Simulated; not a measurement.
# What HF and r²SCAN cost for CH2BClFNa

CH2BClFNa has 7 atoms, and is taken here as neutral and with spin multiplicity 1. A run at the r²SCAN-D4/def2-SVP level (85 basis functions) finished in 5.1 s, on 1 thread of an AMD EPYC (Zen 3).

Neighbour distances include: Na–Cl 2.24 Å, Na–C 2.69 Å, Na–B 3.06 Å, B–F 1.28 Å. Single points, computed with an electronic-structure code. Each one ran with 1 thread of an AMD EPYC (Zen 3).

| Method | Basis | Energy (hartree) | Wall time | Notes |
| --- | --- | --- | --- | --- |
| r²SCAN-D4 | def2-SVP (85 functions) | −786.08913 | 5.1 s | no search from other starts |
| HF | STO-3G (35 functions) | −775.48326 | 0.51 s |  |

No ratio is drawn from the two times, since the runs differ in settings.

The r²SCAN-D4/def2-SVP run was launched with `dft run input.yaml --threads 1 --pin off --max-ram 2610MiB --events-out events.jsonl --progress --plain --runs-dir runs`.

Each time is the wall time of a single run on a host shared with other jobs, which makes it rough. The times of the program are those of a development build of December 2026. Unless noted, its times include a search for a lower state from other starts. Results belong to these settings; their convergence is not shown here.
